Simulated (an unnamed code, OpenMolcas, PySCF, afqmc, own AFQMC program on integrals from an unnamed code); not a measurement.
# The cost of calculations on SiH3O

SiH3O (SMILES O[SiH2]) has 5 atoms, and is taken here as neutral and with spin multiplicity 4, which need not be its ground state.

Neighbour distances: Si–O 1.64 Å, Si–H 1.45 to 1.46 Å, O–H 0.95 Å. Single points, run with the unnamed code. Settings: STO-3G (17 functions); unrestricted. Hardware for each run: 1 thread of an Arm Neoverse V1.

| Method | Energy (hartree) | Correlation energy (hartree) | Wall time | Notes |
| --- | --- | --- | --- | --- |
| PBE | −361.42222 | – | 1.7 s |  |
| SVWN5 | −359.89312 | – | 1.1 s |  |
| r²SCAN | −361.62307 | – | 5.1 s |  |
| HF | −360.79007 | – | 0.14 s |  |
| B3LYP | −361.67122 | – | 2.0 s |  |
| HSE06 | −361.47213 | – | 2.5 s |  |
| ωB97M-V | −361.67547 | – | 27 s |  |
| B2PLYP | −361.41907 | – | 2.2 s | 6 frozen orbitals |
| MP2 | −360.83352 | −0.04345 | 0.14 s | 6 frozen orbitals |
| RPA@PBE | −360.91179 | −0.15443 | 2.1 s | 6 frozen orbitals |
| CCSD(T) | −360.85793 | −0.06785 | 0.26 s | 6 frozen orbitals |
| CCSDT | −360.85831 | −0.06823 | 0.70 s | 6 frozen orbitals |
| CCSDT(Q) | −360.85832 | −0.06825 | 0.92 s | 6 frozen orbitals |
| CCSDTQ | −360.85833 | −0.06825 | 32 s | 6 frozen orbitals |
| full CI | −360.85832 | – | 0.95 s | 6 frozen orbitals |

No ratio to PBE is drawn for the higher levels, because of different settings or searches for a lower state. CCSDTQ lies 0.40 millihartree below CCSD(T).

Another geometry was used too. Neighbour distances: Si–O 1.65 Å, Si–H 1.49 to 1.50 Å, O–H 0.96 Å. Single point, run with afqmc (an in-house AFQMC program). Settings: cc-pVDZ (47 functions); unrestricted; 13 correlated electrons; integrals made beforehand. AFQMC/HF (phaseless, with the HF trial state; statistical error 1.04 millihartree) on one NVIDIA H100 GPU and 2 threads of an AMD EPYC 7R13 (Zen 3): energy −365.54450 hartree.

Neighbour distances: Si–O 1.64 Å, Si–H 1.45 to 1.46 Å, O–H 0.95 Å. Single points, run with PySCF 2.14.0. Settings: STO-3G (17 functions); unrestricted. Each run used 1 thread of an Arm Neoverse V2.

| Method | Energy (hartree) | Correlation energy (hartree) | Dipole (D) | Notes |
| --- | --- | --- | --- | --- |
| PBE | −361.42222 | – | 0.98 |  |
| r²SCAN | −361.62307 | – | 1.13 |  |
| B3LYP | −361.67122 | – | 1.17 |  |
| B2PLYP | −361.41907 | – | – | 6 frozen orbitals |
| MP2 | −360.83352 | −0.04345 | – | 6 frozen orbitals |
| CISD | −360.85523 | −0.06516 | – | 6 frozen orbitals |
| CCSD(T) | −360.85793 | −0.06785 | – | 6 frozen orbitals |
| CCSDT | −360.85831 | −0.06823 | – | 6 frozen orbitals |

CCSDT lies 0.38 millihartree below CCSD(T).

The geometry is the same as just above. Single points, run with OpenMolcas 26.06. Settings: STO-3G (17 functions). Each run used 1 thread of an Arm Neoverse V1.

| Method | Energy (hartree) | Dipole (D) | Notes |
| --- | --- | --- | --- |
| PBE | −361.42221 | 0.98 | unrestricted |
| r²SCAN | −361.62310 | 1.13 | unrestricted |
| HF | −360.79007 | 1.84 | unrestricted |
| B3LYP | −361.67122 | 1.17 | unrestricted |
| CCSD(T) | −360.85792 | – | 6 frozen orbitals; restricted open-shell |

The AFQMC/HF/cc-pVDZ run was launched with `afqmc ham --method phaseless --trial hf --walkers 4000 --populations 20 --least-time 40 --time-step 0.005 --steps-per-block 20 --equilibration-blocks 112 --max-blocks 4000 --target-error 0.0010500000000000002 --factor-cut 1e-05 --start spin_pure --seed 6092 --taylor-order 6`.

Times are wall-clock times, each measured once on a host shared with other jobs, which makes it rough. The times of the unnamed code are those of a development build of December 2026. Unless noted, its times include a search for a lower state from other starts. The results hold for the settings shown, and need not be converged.
